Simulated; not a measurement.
# Timings for CH4SbSi: HF and r²SCAN

CH4SbSi (SMILES [CH2]1[SiH][SbH]1) has 7 atoms, and is taken here as neutral and with spin multiplicity 2. A run at the r²SCAN-D4/def2-SVP level (78 basis functions) took 4.8 s, on 1 thread of an Intel Xeon Platinum 8259CL (Cascade Lake). Every run below took under ten seconds.

Neighbour distances include: Si–Sb 2.75 Å, C–Sb 2.20 Å, Si–C 1.89 Å, Sb–H 1.74 Å. Single points, computed with an electronic-structure code. Settings: unrestricted. Each run used 1 thread of an Intel Xeon Platinum 8259CL (Cascade Lake).

| Method | Basis | Energy (hartree) | Wall time | Notes |
| --- | --- | --- | --- | --- |
| r²SCAN-D4 | def2-SVP (78 functions) | −570.09478 | 4.8 s | no search from other starts; core potential |
| HF | STO-3G (45 functions) | −6576.61323 | 1.4 s |  |

No ratio is drawn from the two times, since the runs differ in settings. ⟨S²⟩ of the unrestricted determinant reaches 0.91, against 0.75 for a pure spin state.

The r²SCAN-D4/def2-SVP run was launched with `dft run input.yaml --threads 1 --pin off --max-ram 2610MiB --events-out events.jsonl --progress --plain --runs-dir runs`.

Times are wall-clock times, each measured once on a shared host, where other jobs can slow it. The program was a development build of December 2026, and later builds may differ in speed. Unless noted, its times include a search for a lower state from other starts. The results hold for the settings shown, and need not be converged.
